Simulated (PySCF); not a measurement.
# The cost of calculations on C6H8N2S

C6H8N2S (SMILES CC1CC1c1cnsn1) has 17 atoms, and is taken here as neutral and with spin multiplicity 1. A TDDFT calculation at the PBE0/def2-SVPD level (251 basis functions) finished in 67 s in PySCF, on 1 thread of an Arm Neoverse V1. Every run below took under five minutes.

Neighbour distances: N–S 1.62 Å, C–N 1.31 to 1.32 Å, C–C 1.42 to 1.52 Å, C–H 1.07 to 1.09 Å. TDDFT calculations with polarisability, computed with PySCF 2.14.0 (with in-house routines). Settings: def2-SVPD (251 functions); density fitting. Each run used 1 thread of an Arm Neoverse V1.
- PW91 (6 singlets and 5 triplets): 69 s; lowest singlet excitation 4.54 eV, HOMO–LUMO gap 3.89 eV
- PBE0 (6 singlets and 2 triplets): 67 s; lowest singlet excitation 4.98 eV, HOMO–LUMO gap 5.77 eV

No ratio is drawn from the two times, since the runs differ in settings.

Times are wall-clock times, each measured once on a host shared with other jobs, which makes it rough. Results belong to these settings; their convergence is not shown here.
